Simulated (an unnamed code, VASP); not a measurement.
# Timings for Be3Sn: PBE and r²SCAN

The system is a crystal of composition Be3Sn. A run at the r²SCAN level (4 atoms, 9×9×9 k mesh) finished in 3.8 min in VASP, with 1 MPI rank on an Intel Xeon Platinum 8481C (Sapphire Rapids).

Starting cell: 4 atoms, space group Pm-3m, edges of 3.737 Å, angles of 90°, 13.05 Å³ per atom. Relaxation of cell and atoms, run with the unnamed code. Settings: plane waves to 420 eV with PAW; a 6×6×6 k mesh; no spin polarisation; PBE. Result: relaxed volume 12.95 Å³/atom, no gap.

Another cell: 4 atoms, space group Pm-3m, edges of 3.624 Å, angles of 90°, 11.90 Å³ per atom. Single point, run with VASP 6.6.1. Settings: plane waves to 660 eV with PAW (Be, Sn_d); a 9×9×9 k mesh; no spin polarisation. r²SCAN took 3.8 min with 1 MPI rank on an Intel Xeon Platinum 8481C (Sapphire Rapids). Result: no gap, pressure 9.2 GPa.

The time of r²SCAN includes a first step with PBE, which took 50 s. A busy host probably lengthened the run of r²SCAN.

Each step of the r²SCAN run was launched with `mpirun -np 1 vasp_std > vasp.out`.

Times are wall-clock times, each measured once on a shared host, where other jobs can slow it. Results belong to these settings; their convergence is not shown here.
